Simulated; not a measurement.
# Timings for CuGeOBr: PBE0, CCSD(T) and more

CuGeOBr has 4 atoms, and is taken here as neutral and with spin multiplicity 1. A run at the CCSD(T)/def2-SVP level (109 basis functions) took 31 s, on 1 thread of an Intel Xeon Platinum 8375C (Ice Lake). Every run below took under a minute.

Neighbour distances: Cu–Br 2.21 Å, Cu–Ge 2.44 Å, Ge–O 1.70 Å, Cu–O 1.87 Å. Single points, run with an electronic-structure code. Hardware for each run: 1 thread of an Intel Xeon Platinum 8375C (Ice Lake).
- PBE0 (def2-TZVPD, 199 functions; also forces): 17 s; energy −6366.15761 hartree, HOMO–LUMO gap 3.93 eV, dipole 5.75 D
- MP2 (def2-TZVPP, 191 functions; 24 frozen orbitals): 12 s; energy −6363.32463 hartree, correlation energy −1.64201 hartree
- CCSD(T) (def2-SVP, 109 functions; 24 frozen orbitals): 31 s; energy −6361.80804 hartree, correlation energy −1.03456 hartree

No ratio to PBE0/def2-TZVPD is drawn for MP2/def2-TZVPP or CCSD(T)/def2-SVP, since the runs differ in settings.

The CCSD(T)/def2-SVP run was launched with `dft run input.yaml --threads 1 --pin off --max-ram 2610MiB --events-out events.jsonl --progress --plain --runs-dir runs`.

Each time is the wall time of a single run on a host shared with other jobs, which makes it rough. The program was a development build of December 2026, and later builds may differ in speed. Unless noted, its times include a search for a lower state from other starts. Results belong to these settings; their convergence is not shown here.
